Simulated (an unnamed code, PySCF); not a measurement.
# CH5B2N: results and run times by method

CH5B2N has 9 atoms, and is taken here with a charge of +1 and with spin multiplicity 2. A run at the MP2/def2-QZVPP level (378 basis functions) took 59 s in the unnamed code, on 2 threads of an Arm Neoverse V1.

Neighbour distances include: C–N 1.44 Å, B–N 1.36 Å, B–C 1.59 Å, B–B 1.63 Å. Single points, computed with the unnamed code. Settings: unrestricted. Each run used 2 threads of an Arm Neoverse V1.

| Method | Basis | Energy (hartree) | Correlation energy (hartree) | Wall time | Notes |
| --- | --- | --- | --- | --- | --- |
| PBE-D4 | def2-TZVPP (194 functions) | −145.00098 | – | 7.5 s |  |
| r²SCAN-D4 | def2-TZVPP (194 functions) | −145.11231 | – | 17 s |  |
| B3LYP-D4 | def2-TZVPP (194 functions) | −145.22242 | – | 8.0 s |  |
| PBE0-D4 | def2-TZVPP (194 functions) | −145.01756 | – | 12 s |  |
| ωB97M-V | def2-TZVPP (194 functions) | −145.12750 | – | 34 s |  |
| B2PLYP | def2-TZVPP (194 functions) | −145.06283 | – | 30 s | 4 frozen orbitals |
| MP2 | def2-TZVPP (194 functions) | −144.77845 | −0.50637 | 9.0 s | 4 frozen orbitals |
| MP2 | def2-QZVPP (378 functions) | −144.82011 | −0.54130 | 59 s | 4 frozen orbitals |

No ratio to PBE-D4/def2-TZVPP is drawn for the higher levels, because of different settings or searches for a lower state.

Neighbour distances include: C–N 1.44 Å, B–N 1.36 Å, B–C 1.59 Å, B–B 1.63 Å. Single point, run with PySCF 2.14.0. Settings: 6-31G* (66 functions); unrestricted; CCSD(T) (4 frozen orbitals). Result: energy −144.67506 hartree, correlation energy −0.46384 hartree.

The T1 diagnostic reaches 0.076, so coupled cluster is less dependable here than usual.

The MP2/def2-QZVPP run was launched with `dft run in.yaml --threads 2 --pin off --events-out ev --progress --plain --max-ram 4352MiB`.

Times are wall-clock times, each measured once on a shared host, where other jobs can slow it. The unnamed code was a development build of December 2026, and later builds may differ in speed. Unless noted, its times include a search for a lower state from other starts. The results hold for the settings shown, and need not be converged.
